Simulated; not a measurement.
# Timings for C2H9AlO: r²SCANh and B2PLYP

C2H9AlO has 13 atoms, and is taken here with a charge of −1 and with spin multiplicity 2. A run at the B2PLYP/6-31++G** level (130 basis functions) took 5.5 s, on 4 threads of an Arm Neoverse N1. Every run below took under a minute.

Neighbour distances: Al–O 2.00 Å, C–O 1.42 Å, Al–H 1.60 to 1.61 Å, C–H 1.10 Å. Single points, run with an electronic-structure code. Settings: unrestricted. Each one ran with 4 threads of an Arm Neoverse N1.

| Method | Basis | Energy (hartree) | Wall time | Notes |
| --- | --- | --- | --- | --- |
| r²SCANh | aug-cc-pVDZ (177 functions) | −399.12292 | 43 s |  |
| B2PLYP | 6-31++G** (130 functions) | −398.93933 | 5.5 s | 8 frozen orbitals; no search from other starts; density fitting |

No ratio is drawn from the two times, since the runs differ in settings.

The B2PLYP/6-31++G** run was launched with `dft run in.yaml --threads 4 --pin off --events-out ev --progress --plain --max-ram 3916MiB`.

Times are wall-clock times, each measured once on a shared host, where other jobs can slow it. The program was a development build of December 2026, and later builds may differ in speed. Unless noted, its times include a search for a lower state from other starts. The results hold for the settings shown, and need not be converged.
